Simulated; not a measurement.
# What PBE and CCSD(T) cost for SiSbH7

SiSbH7 (SMILES [SbH3].[SiH4]) has 9 atoms, and is taken here as neutral and with spin multiplicity 1. A run at the CCSD(T)/def2-TZVPPD level (223 basis functions) took 60 s, on 4 threads of an Arm Neoverse V1. Every run below took under five minutes.

Neighbour distances: Sb–H 1.71 Å, Si–H 1.48 to 1.49 Å. No bond of normal length joins SiH4 and SbH3, which come within 3.12 Å. Single points, run with an electronic-structure code. Settings: core potential. Hardware for each run: 4 threads of an Arm Neoverse V1.

| Method | Basis | Energy (hartree) | Correlation energy (hartree) | HOMO–LUMO gap (eV) | Wall time | Notes |
| --- | --- | --- | --- | --- | --- | --- |
| PBE-D4 | def2-TZVPPD (223 functions) | −533.74346 | – | – | 1.4 s |  |
| revPBE-D4 | def2-TZVPPD (223 functions) | −533.91609 | – | – | 1.4 s |  |
| B97M-V | def2-TZVPPD (223 functions) | −533.84405 | – | – | 6.0 s |  |
| r²SCAN-D4 | def2-TZVPPD (223 functions) | −533.97646 | – | – | 2.5 s |  |
| HSE06-D4 | def2-TZVPPD (223 functions) | −533.78194 | – | – | 1.8 s |  |
| PBE0-D4 | def2-TZVPPD (223 functions) | −533.79204 | – | 7.24 | 1.8 s |  |
| ωB97M-V | def2-TZVPPD (223 functions) | −533.82333 | – | – | 6.5 s |  |
| B2PLYP | def2-TZVPPD (223 functions) | −533.57480 | – | – | 3.6 s | 9 frozen orbitals |
| MP2 | def2-QZVPPD (395 functions) | −533.01373 | −0.76498 | – | 9.5 s | 9 frozen orbitals |
| CCSD(T) | def2-TZVPPD (223 functions) | −532.80947 | −0.57197 | – | 60 s | 9 frozen orbitals |

With matching settings and hardware, ωB97M-V/def2-TZVPPD took about 4.8 times as long as PBE-D4/def2-TZVPPD, B2PLYP/def2-TZVPPD about 2.6 times and CCSD(T)/def2-TZVPPD about 44 times. No ratio to PBE-D4/def2-TZVPPD is drawn for MP2/def2-QZVPPD, since the runs differ in settings.

The CCSD(T)/def2-TZVPPD run was launched with `dft run in.yaml --threads 4 --pin off --events-out ev --progress --plain --max-ram 9574MiB`.

Times are wall-clock times, each measured once on a shared host, where other jobs can slow it. The program was a development build of December 2026, and later builds may differ in speed. Unless noted, its times include a search for a lower state from other starts. Results belong to these settings; their convergence is not shown here.
